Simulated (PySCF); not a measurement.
# Timings for C5H7F3P2: CAM-B3LYP and PBE0

C5H7F3P2 (SMILES CC#CP(CP)C(F)(F)F) has 17 atoms, and is taken here as neutral and with spin multiplicity 1. An NMR calculation at the PBE0/pcSseg-1 level (219 basis functions) finished in 45 s in PySCF, on 1 thread of an Arm Neoverse V2. Every run below took under five minutes.

Neighbour distances include: C–P 1.76 to 1.90 Å, C–F 1.33 to 1.34 Å, C–C 1.22 to 1.45 Å, P–H 1.43 Å. NMR calculations, computed with PySCF 2.14.0 (with in-house routines). Settings: pcSseg-1 (219 functions); density fitting. Each run used 1 thread of an Arm Neoverse V2.

| Method | Mean C shielding (ppm) | Mean H shielding (ppm) | HOMO–LUMO gap (eV) | Wall time | Notes |
| --- | --- | --- | --- | --- | --- |
| CAM-B3LYP | 113.1 | 29.17 | 9.01 | 60 s |  |
| PBE0 | 115.5 | 28.81 | 6.65 | 45 s | continuum solvent, methanol |

No ratio is drawn from the two times, since the runs differ in settings.

Each time is the wall time of a single run on a host shared with other jobs, which makes it rough. The results hold for the settings shown, and need not be converged.
